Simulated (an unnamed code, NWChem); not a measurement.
# How long does CCSD(T) take for CF2S2?

CF2S2 has 5 atoms, and is taken here as neutral and with spin multiplicity 1. A run at the CCSD(T)/cc-pVDZ level (78 basis functions) took 2.3 min in NWChem, on 1 thread of an Intel Xeon Platinum 8559C (Emerald Rapids).

Neighbour distances: C–S 1.55 Å, F–F 1.38 Å. No bond of normal length joins CS2 and F2, which come within 2.96 Å. Single point, computed with NWChem 7.3.0. Settings: cc-pVDZ (78 functions). CCSD(T) (13 frozen orbitals) took 2.3 min on 1 thread of an Intel Xeon Platinum 8559C (Emerald Rapids). Result: energy −1032.44769 hartree, correlation energy −0.83465 hartree.

Another geometry was used too. Neighbour distances: C–S 1.55 to 1.56 Å, F–F 1.39 Å. No bond of normal length joins CS2 and F2, which come within 2.90 Å. Single point, run with the unnamed code. Settings: def2-QZVPD (353 functions), PBE. Result: energy −1033.61937 hartree, HOMO–LUMO gap 2.10 eV.

The CCSD(T)/cc-pVDZ run was launched with `nwchem run.nw > run.out`.

Times are wall-clock times, each measured once on a shared host, where other jobs can slow it. The results hold for the settings shown, and need not be converged.
